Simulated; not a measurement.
# CH2AlClI at 2 levels of theory: results, times and hardware

CH2AlClI (SMILES [Cl][AlH][CH-]I) has 6 atoms, and is taken here with a charge of −1 and with spin multiplicity 1. A run at the CCSD(T)/def2-SVPD level (122 basis functions) took 19 s, on 2 threads of an Arm Neoverse V1.

Neighbour distances include: C–I 2.13 Å, Al–Cl 2.19 Å, Al–C 1.83 Å, Al–H 1.60 Å. Single points, computed with an electronic-structure code. Settings: core potential. Each run used 2 threads of an Arm Neoverse V1.

| Method | Basis | Energy (hartree) | Correlation energy (hartree) | Wall time | Notes |
| --- | --- | --- | --- | --- | --- |
| MP2 | def2-TZVPPD (229 functions) | −1038.16452 | −0.95250 | 7.8 s | 15 frozen orbitals |
| CCSD(T) | def2-SVPD (122 functions) | −1037.48108 | −0.55302 | 19 s | 15 frozen orbitals |

No cost ratio is given, since the runs differ in settings.

The CCSD(T)/def2-SVPD run was launched with `dft run input.yaml --threads 2 --pin off --max-ram 4350MiB --events-out events.jsonl --progress --plain --runs-dir runs`.

Times are wall-clock times, each measured once on a shared host, where other jobs can slow it. The times of the program are those of a development build of December 2026. Unless noted, its times include a search for a lower state from other starts. The results hold for the settings shown, and need not be converged.
